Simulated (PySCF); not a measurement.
How long does WP04 take for C7H12Si?

C7H12Si (SMILES [SiH3]C1=CC2CCC1C2) has 20 atoms, and is taken here as neutral and with spin multiplicity 1. An NMR calculation at the WP04/pcSseg-1 level (203 basis functions) finished in 40 s in PySCF, on 1 thread of an Arm Neoverse V1.

Neighbour distances: Si–C 1.87 Å, C–C 1.34 to 1.55 Å, Si–H 1.46 to 1.47 Å, C–H 1.08 to 1.09 Å. NMR calculations, run with PySCF 2.14.0 (with in-house routines). Settings: pcSseg-1 (203 functions); density fitting. Hardware for each run: 1 thread of an Arm Neoverse V1.

Method    Mean C shielding (ppm)  Mean H shielding (ppm)  HOMO–LUMO gap (eV)  Wall time  Notes
WP04      100.8                   29.44                   5.99                40 s       continuum solvent, cyclohexane
mPW1PW91  113.3                   28.97                   6.96                39 s       continuum solvent, acetonitrile

No ratio is drawn from the two times, since the runs differ in settings.

Times are wall-clock times, each measured once on a host shared with other jobs, which makes it rough. Results belong to these settings; their convergence is not shown here.
